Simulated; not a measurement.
# Timings for CHClSi2: HF and r²SCAN

CHClSi2 (SMILES [Si]=C=[SiH]Cl) has 5 atoms, and is taken here as neutral and with spin multiplicity 3, which need not be its ground state. A run at the r²SCAN-D4/def2-SVP level (73 basis functions) needed 7.8 s, on 1 thread of an Arm Neoverse V1. Every run below took under ten seconds.

Neighbour distances: Si–Cl 2.07 Å, Si–C 1.78 Å, Si–H 1.45 Å. Single points, run with an electronic-structure code. Settings: unrestricted. Hardware for each run: 1 thread of an Arm Neoverse V1.
- r²SCAN-D4 (def2-SVP, 73 functions; no search from other starts): 7.8 s; energy −1077.29469 hartree
- HF (STO-3G, 33 functions): 1.1 s; energy −1063.61525 hartree

No ratio is drawn from the two times, since the runs differ in settings. ⟨S²⟩ of the unrestricted determinant reaches 2.45, against 2.00 for a pure spin state.

The r²SCAN-D4/def2-SVP run was launched with `dft run input.yaml --threads 1 --pin off --max-ram 2610MiB --events-out events.jsonl --progress --plain --runs-dir runs`.

Times are wall-clock times, each measured once on a host shared with other jobs, which makes it rough. The program was a development build of December 2026, and later builds may differ in speed. Unless noted, its times include a search for a lower state from other starts. The results hold for the settings shown, and need not be converged.
